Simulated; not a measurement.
# How long does CCSD(T) take for C2H5Ge?

C2H5Ge (SMILES [CH2]1[CH2][GeH-]1) has 8 atoms, and is taken here with a charge of −1 and with spin multiplicity 1. A run at the CCSD(T)/def2-SVPD level (118 basis functions) took 13 s, on 2 threads of an Arm Neoverse V1. Every run below took under a minute.

Neighbour distances: Ge–C 2.06 Å, C–C 1.50 Å, Ge–H 1.62 Å, C–H 1.10 Å. Single points, run with an electronic-structure code. Each one ran with 2 threads of an Arm Neoverse V1.
- MP2 (def2-TZVPPD, 213 functions; 11 frozen orbitals): 4.5 s; energy −2154.60838 hartree, correlation energy −0.62548 hartree
- CCSD(T) (def2-SVPD, 118 functions; 11 frozen orbitals): 13 s; energy −2154.23149 hartree, correlation energy −0.59693 hartree

No ratio is drawn from the two times, since the runs differ in settings.

Another geometry was used too. Neighbour distances: Ge–C 2.00 Å, C–C 1.52 Å, Ge–H 1.72 Å, C–H 1.09 to 1.10 Å. Single point, run with an electronic-structure code. Settings: def2-SVPD (118 functions); no search from other starts. r²SCAN-D4 took 2.2 s on 2 threads of an Arm Neoverse V1. Result: energy −2155.82600 hartree.

The CCSD(T)/def2-SVPD run was launched with `dft run input.yaml --threads 2 --pin off --max-ram 4350MiB --events-out events.jsonl --progress --plain --runs-dir runs`.

Times are wall-clock times, each measured once on a host shared with other jobs, which makes it rough. The program was a development build of December 2026, and later builds may differ in speed. Unless noted, its times include a search for a lower state from other starts. The results hold for the settings shown, and need not be converged.
